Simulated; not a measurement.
# What LDA and CCSD(T) cost for C4H12AuOP

C4H12AuOP (SMILES C[O][Au-][P+](C)(C)C) has 19 atoms, and is taken here as neutral and with spin multiplicity 1. A run at the CCSD(T)/def2-TZVPP level (421 basis functions) needed 34 s, on one NVIDIA H100 GPU and 4 threads of an AMD EPYC 7R13 (Zen 3). Every run below took under a minute.

Neighbour distances include: Au–P 2.21 Å, Au–O 1.98 Å, C–P 1.82 Å, C–O 1.39 Å. Single points, run with an electronic-structure code. Settings: core potential. Each run used one NVIDIA H100 GPU and 4 threads of an AMD EPYC 7R13 (Zen 3).

| Method | Basis | Energy (hartree) | Correlation energy (hartree) | HOMO–LUMO gap (eV) | Dipole (D) | Wall time | Notes |
| --- | --- | --- | --- | --- | --- | --- | --- |
| LDA | def2-TZVPP (421 functions) | −708.61543 | – | 3.51 | – | 6.0 s |  |
| revPBE-D4 | def2-TZVPP (421 functions) | −712.11950 | – | 3.59 | – | 7.5 s |  |
| B97M-V | def2-TZVPP (421 functions) | −712.00197 | – | 3.89 | – | 8.0 s |  |
| r²SCAN-D4 | def2-TZVPP (421 functions) | −712.02947 | – | 4.06 | 7.33 | 5.0 s | also forces |
| HSE06-D4 | def2-TZVPP (421 functions) | −711.70157 | – | 4.85 | – | 9.0 s |  |
| LC-ωPBE | def2-TZVPP (421 functions) | −711.90261 | – | 10.11 | – | 9.5 s |  |
| PBE0-D4 | def2-TZVPP (421 functions) | −711.72370 | – | 5.60 | – | 8.5 s |  |
| PBE-QIDH | def2-TZVPP (421 functions) | −711.47676 | – | – | – | 12 s | 10 frozen orbitals |
| MP2 | def2-QZVPP (803 functions) | −710.93900 | −1.93143 | – | – | 9.5 s | 10 frozen orbitals |
| RPA@PBE | def2-TZVPP (421 functions) | −711.58438 | −2.69630 | – | – | 9.5 s | 10 frozen orbitals |
| CCSD(T) | def2-TZVPP (421 functions) | −710.83649 | −1.85200 | – | – | 34 s | 10 frozen orbitals |

No ratio to LDA/def2-TZVPP is drawn for the higher levels, because of different settings or a GPU on a shared host.

The CCSD(T)/def2-TZVPP run was launched with `dft run in.yaml --threads 4 --pin off --events-out ev --progress --plain --max-ram 66560MiB --backend cuda --devices 0, --max-vram 37GiB`.

Times are wall-clock times, each measured once on a host shared with other jobs, which makes it rough. Other jobs may have used the GPU too. The program was a development build of December 2026, and later builds may differ in speed. Unless noted, its times include a search for a lower state from other starts. Results belong to these settings; their convergence is not shown here.
